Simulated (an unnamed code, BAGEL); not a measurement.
How long does r²SCAN take for CHFSSe?

CHFSSe (SMILES FC(S)=[Se]) has 5 atoms, and is taken here as neutral and with spin multiplicity 3, which need not be its ground state. A run at the r²SCAN-D4/def2-SVP level (83 basis functions) needed 11 s in the unnamed code, on 1 thread of an Arm Neoverse V2.

Neighbour distances: C–Se 1.75 Å, C–S 1.74 Å, C–F 1.34 Å, S–H 1.34 Å. Single point, computed with the unnamed code. Settings: def2-SVP (83 functions); unrestricted; no search from other starts. r²SCAN-D4 took 11 s on 1 thread of an Arm Neoverse V2. Result: energy −2937.55339 hartree.

Another geometry was used too. Neighbour distances: C–Se 1.75 Å, C–S 1.72 Å, C–F 1.33 Å, S–H 1.35 Å. Single point, run with BAGEL 1.2.2. Settings: aug-cc-pVDZ (118 functions); unrestricted; density fitting with qzvpp-jkfit. HF took 11 s on 1 thread of an Arm Neoverse V2. Result: energy −2935.15460 hartree, dipole 0.17 D.

The r²SCAN-D4/def2-SVP run was launched with:
    dft run input.yaml --threads 1 --pin off --max-ram 2610MiB --events-out events.jsonl --progress --plain --runs-dir runs

Times are wall-clock times, each measured once on a shared host, where other jobs can slow it. The unnamed code was a development build of December 2026, and later builds may differ in speed. The results hold for the settings shown, and need not be converged.
